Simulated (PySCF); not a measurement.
# The cost of calculations on C2H9B2PS

C2H9B2PS (SMILES BPB(C)SC) has 15 atoms, and is taken here as neutral and with spin multiplicity 1. An NMR calculation at the HSE06/6-311+G(2d,p) level (232 basis functions) took 43 s in PySCF, on 1 thread of an Arm Neoverse V2. Every run below took under a minute.

Neighbour distances include: C–S 1.83 Å, B–S 1.79 Å, B–P 1.80 to 1.85 Å, B–C 1.58 Å. NMR calculations, computed with PySCF 2.14.0 (with in-house routines). Settings: density fitting. Hardware for each run: 1 thread of an Arm Neoverse V2.

| Method | Basis | Mean C shielding (ppm) | Mean H shielding (ppm) | HOMO–LUMO gap (eV) | Wall time | Notes |
| --- | --- | --- | --- | --- | --- | --- |
| HSE06 | 6-311+G(2d,p) (232 functions) | 175.5 | 28.37 | 4.47 | 43 s | continuum solvent, water; also field gradients and a triplet excitation |
| PBE0 | pcSseg-1 (161 functions) | 174.0 | 28.33 | 5.34 | 18 s | also field gradients |
| ωB97X-D | pcSseg-1 (161 functions) | 174.7 | 28.53 | 8.87 | 35 s |  |

No ratio to HSE06/6-311+G(2d,p) is drawn for PBE0/pcSseg-1 or ωB97X-D/pcSseg-1, since the runs differ in settings.

Each time is the wall time of a single run on a host shared with other jobs, which makes it rough. The results hold for the settings shown, and need not be converged.
